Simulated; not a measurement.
How long does CCSD(T) take for C4H5BFN?

C4H5BFN (SMILES NB1C=CC(F)=C1) has 12 atoms, and is taken here as neutral and with spin multiplicity 1. A run at the CCSD(T)/def2-SVP level (123 basis functions) took 9.3 s, on 2 threads of an Intel Xeon 6975P-C (Granite Rapids). Every run below took under ten seconds.

Neighbour distances include: C–F 1.33 Å, C–C 1.35 to 1.49 Å, B–N 1.39 Å, B–C 1.57 to 1.60 Å. Single points, run with an electronic-structure code. Hardware for each run: 2 threads of an Intel Xeon 6975P-C (Granite Rapids).

Method   Basis                       Energy (hartree)  Correlation energy (hartree)  Wall time  Notes
MP2      def2-TZVPP (287 functions)  −334.26873        −1.17111                      6.3 s      7 frozen orbitals
CCSD(T)  def2-SVP (123 functions)    −333.73512        −1.02352                      9.3 s      7 frozen orbitals

No cost ratio is given, since the runs differ in settings.

Another geometry was used too. Neighbour distances include: C–F 1.35 Å, C–C 1.33 to 1.47 Å, B–N 1.38 Å, B–C 1.57 to 1.59 Å. Single point, run with an electronic-structure code. Settings: def2-SVP (123 functions); no search from other starts. r²SCAN-D4 took 1.2 s on 2 threads of an Intel Xeon 6975P-C (Granite Rapids). Result: energy −334.45482 hartree, HOMO–LUMO gap 2.79 eV.

The CCSD(T)/def2-SVP run was launched with:
    dft run input.yaml --threads 2 --pin off --max-ram 5220MiB --events-out events.jsonl --progress --plain --runs-dir runs

Each time is the wall time of a single run on a host shared with other jobs, which makes it rough. The times of the program are those of a development build of December 2026. Unless noted, its times include a search for a lower state from other starts. Results belong to these settings; their convergence is not shown here.
